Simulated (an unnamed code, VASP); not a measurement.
# Timings for SrBr2: PBE, G₀W₀@PBE and more

The system is a crystal of composition SrBr2. A run at the G₀W₀@PBE level (3 atoms, 4×4×4 k mesh) took 87 s in the unnamed code, on one NVIDIA H100 GPU and 2 threads of an AMD EPYC 7R13 (Zen 3).

Cell: 3 atoms, space group R3m, edges of 7.114 Å, angles of 35.3°, 35.81 Å³ per atom. Single points, run with the unnamed code. Settings: no spin polarisation.

| Method | Basis | k mesh | Gap (eV) | Pressure (GPa) | Largest force (eV/Å) | Correlation energy (eV/atom) | Wall time | Hardware | Notes |
| --- | --- | --- | --- | --- | --- | --- | --- | --- | --- |
| PBE | PAW, 420 eV | 6×6×6 | 3.70 | 1.2 | 0.008 | – | 4.4 s | 4 threads, Arm Neoverse N1 | also forces, stress and fields on a grid |
| r²SCAN | PAW, 500 eV | 8×8×8 | 4.25 | 0.6 | 0.010 | – | 20 s | 2 threads, Arm Neoverse V1 | also forces, stress and bands on a path |
| HSE06 | PAW, 420 eV | 4×4×4 | 4.79 | 0.8 | 0.091 | – | 50 s | 4 threads, Arm Neoverse N1 | also forces, stress and fields on a grid |
| RPA@PBE | norm-conserving potentials, 925 eV | 4×4×4 | – | – | – | −11.368 | 11 min | 1 × NVIDIA H100 + 2 threads, AMD EPYC 7R13 (Zen 3) | response to 186 eV, extrapolated |
| G₀W₀@HSE06 | PAW, 420 eV | 4×4×4 | 6.28 | – | – | – | 72 s | 1 × NVIDIA H100 + 2 threads, AMD EPYC 7R13 (Zen 3) | 589 empty bands; screening to 180 eV; contour deformation |
| G₀W₀@PBE | PAW, 420 eV | 4×4×4 | 5.83 | – | – | – | 87 s | 1 × NVIDIA H100 + 2 threads, AMD EPYC 7R13 (Zen 3) | 1142 empty bands; screening to 260 eV; contour deformation |
| G₀W₀@PBE0 | PAW, 420 eV | 4×4×4 | 6.50 | – | – | – | 55 s | 1 × NVIDIA H100 + 2 threads, AMD EPYC 7R13 (Zen 3) | 589 empty bands; screening to 180 eV; contour deformation |

No ratio to PBE is drawn for the higher levels, since the runs differ in hardware or settings. The 6.28 eV of G₀W₀@HSE06 is a quasiparticle gap; its starting point has 4.79 eV.

The cell is the same as above. Single points with forces, stress and fields on a grid, computed with VASP 6.6.1. Settings: no spin polarisation.

| Method | Basis | k mesh | Gap (eV) | Pressure (GPa) | Largest force (eV/Å) | Hardware |
| --- | --- | --- | --- | --- | --- | --- |
| PBE | PAW (Br, Sr_sv), 520 eV | 6×6×6 | 3.70 | 1.3 | 0.012 | 1 MPI rank, Intel Xeon Platinum 8259CL (Cascade Lake) |
| r²SCAN | PAW (Br, Sr_sv), 520 eV | 6×6×6 | 4.26 | 0.7 | 0.005 | 1 MPI rank, Intel Xeon Platinum 8259CL (Cascade Lake) |
| HSE06 | PAW (Br, Sr_sv), 400 eV | 4×4×4 | 4.79 | 0.8 | 0.079 | 1 MPI rank, Intel Xeon Platinum 8559C (Emerald Rapids) |

From PBE to r²SCAN the gap goes from 3.70 to 4.26 eV.

Each step of the HSE06 (VASP) run was launched with `mpirun -np 1 vasp_std > vasp.out`.

Times are wall-clock times, each measured once on a host shared with other jobs, which makes it rough. Other jobs may have used the GPU too. The times of the unnamed code are those of a development build of December 2026. Gaps are read on the k mesh, which can miss the band edges. Results belong to these settings; their convergence is not shown here.
